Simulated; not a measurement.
# The cost of calculations on InSiH3ClF

InSiH3ClF (SMILES F[SiH+][InH2-][Cl]) has 7 atoms, and is taken here as neutral and with spin multiplicity 1. A run at the r²SCAN-D4/def2-SVP level (91 basis functions) needed 3.0 s, on 1 thread of an Intel Xeon at 2.7 GHz. Every run below took under ten seconds.

Neighbour distances include: In–Cl 2.28 Å, In–Si 2.74 Å, Si–F 1.62 Å, In–H 1.70 to 1.73 Å. Single points, computed with an electronic-structure code. Hardware for each run: 1 thread of an Intel Xeon at 2.7 GHz.
- r²SCAN-D4 (def2-SVP, 91 functions; no search from other starts; core potential): 3.0 s; energy −1041.13583 hartree, HOMO–LUMO gap 2.32 eV
- HF (STO-3G, 53 functions): 1.1 s; energy −6522.88284 hartree

No ratio is drawn from the two times, since the runs differ in settings.

The r²SCAN-D4/def2-SVP run was launched with `dft run input.yaml --threads 1 --pin off --max-ram 2610MiB --events-out events.jsonl --progress --plain --runs-dir runs`.

Each time is the wall time of a single run on a host shared with other jobs, which makes it rough. The program was a development build of December 2026, and later builds may differ in speed. Unless noted, its times include a search for a lower state from other starts. Results belong to these settings; their convergence is not shown here.
